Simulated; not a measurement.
BSiNH2 at 3 levels of theory: results, times and hardware

BSiNH2 (SMILES BN=[Si]) has 5 atoms, and is taken here as neutral and with spin multiplicity 1. A run at the CCSD(T)/def2-TZVPP level (132 basis functions) finished in 15 s, on 1 thread of an Arm Neoverse V1. Every run below took under a minute.

Neighbour distances: Si–N 1.60 Å, B–N 1.40 Å, B–H 1.22 Å. Single points, run with an electronic-structure code. Each one ran with 1 thread of an Arm Neoverse V1.

Method   Basis                       Energy (hartree)  Correlation energy (hartree)  HOMO–LUMO gap (eV)  Dipole (D)  Wall time  Notes
PBE0     def2-TZVPD (135 functions)  −370.10127        –                             4.79                2.23        3.6 s      also forces
CCSD(T)  def2-TZVPP (132 functions)  −369.70806        −0.44036                      –                   –           15 s       7 frozen orbitals

No ratio is drawn from the two times, since the runs differ in settings.

Another geometry was used too. Neighbour distances: Si–N 1.60 Å, B–N 1.37 Å, B–H 1.18 Å. Single point, run with an electronic-structure code. Settings: def2-SVP (56 functions); no search from other starts. r²SCAN-D4 took 1.2 s on 1 thread of an Arm Neoverse V1. Result: energy −370.05714 hartree.

The CCSD(T)/def2-TZVPP run was launched with:
    dft run input.yaml --threads 1 --pin off --max-ram 2610MiB --events-out events.jsonl --progress --plain --runs-dir runs

Times are wall-clock times, each measured once on a shared host, where other jobs can slow it. The program was a development build of December 2026, and later builds may differ in speed. Unless noted, its times include a search for a lower state from other starts. Results belong to these settings; their convergence is not shown here.
